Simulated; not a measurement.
# Timings for C2H8InN: PBE, PBE0 and more

C2H8InN has 12 atoms, and is taken here as neutral and with spin multiplicity 3, which need not be its ground state. A run at the PBE0-D4/def2-TZVP level (191 basis functions) needed 6.0 s, on 4 threads of an Arm Neoverse V2. Every run below took under ten seconds.

Neighbour distances: In–N 2.05 Å, C–N 1.44 Å, In–H 1.72 Å, C–H 1.10 to 1.11 Å. Single points, run with an electronic-structure code. Settings: def2-TZVP (191 functions); unrestricted; no search from other starts; core potential. Each one ran with 4 threads of an Arm Neoverse V2.
- PBE-D4 (started from an earlier run): 3.8 s; energy −325.63416 hartree
- r²SCAN-D4 (started from an earlier run): 8.0 s; energy −325.80659 hartree
- PBE0-D4: 6.0 s; energy −325.65280 hartree

No ratio to PBE-D4 is drawn for r²SCAN-D4 or PBE0-D4, because of different settings or a start from an earlier run.

The PBE0-D4 run was launched with `dft run in.yaml --threads 4 --pin off --events-out ev --progress --plain --max-ram 3916MiB`.

Each time is the wall time of a single run on a shared host, where other jobs can slow it. The times of the program are those of a development build of December 2026. The results hold for the settings shown, and need not be converged.
